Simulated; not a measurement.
# What PBE and PBE0 cost for C8H14In2

C8H14In2 has 24 atoms, and is taken here with a charge of −1 and with spin multiplicity 2. A run at the PBE0-D4/def2-TZVP level (432 basis functions) finished in 3.7 s, on one NVIDIA H100 GPU and 2 threads of an AMD EPYC 7R13 (Zen 3). Every run below took under ten seconds.

Neighbour distances: In–In 3.28 Å, In–C 2.17 to 2.35 Å, C–C 1.24 Å, C–H 1.08 to 1.11 Å. Single points, run with an electronic-structure code. Settings: def2-TZVP (432 functions); unrestricted; no search from other starts; density fitting; core potential. Each one ran with one NVIDIA H100 GPU and 2 threads of an AMD EPYC 7R13 (Zen 3).
- PBE-D4 (started from an earlier run): 2.4 s; energy −693.11942 hartree
- PBE0-D4: 3.7 s; energy −693.14420 hartree

No cost ratio is given, since the runs differ in settings. The highest filled level lies above zero in at least one run, where the extra charge is then held only by the finite basis.

The PBE0-D4 run was launched with `dft run in.yaml --threads 2 --pin off --events-out ev --progress --plain --max-ram 22528MiB --backend cuda --devices 0, --max-vram 18GiB`.

Times are wall-clock times, each measured once on a host shared with other jobs, which makes it rough. Other jobs may have used the GPU too. The times of the program are those of a development build of December 2026. Results belong to these settings; their convergence is not shown here.
